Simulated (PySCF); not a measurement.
# C6H8BrF: results and run times by method

C6H8BrF (SMILES FC1CCC(=CBr)C1) has 16 atoms, and is taken here as neutral and with spin multiplicity 1. An NMR calculation at the PBE0/pcSseg-1 level (200 basis functions) finished in 32 s in PySCF, on 1 thread of an Arm Neoverse V1. Every run below took under a minute.

Neighbour distances: C–Br 1.90 Å, C–F 1.38 Å, C–C 1.32 to 1.53 Å, C–H 1.08 to 1.10 Å. NMR calculations with field gradients, computed with PySCF 2.14.0 (with in-house routines). Settings: density fitting. Each run used 1 thread of an Arm Neoverse V1.
- KT2 (6-31G*, 146 functions; also a triplet excitation): 35 s; mean C shielding 123.4 ppm, mean H shielding 29.09 ppm, HOMO–LUMO gap 4.78 eV
- PBE0 (pcSseg-1, 200 functions): 32 s; mean C shielding 106.0 ppm, mean H shielding 28.38 ppm, HOMO–LUMO gap 6.72 eV

No ratio is drawn from the two times, since the runs differ in settings.

Times are wall-clock times, each measured once on a shared host, where other jobs can slow it. The results hold for the settings shown, and need not be converged.
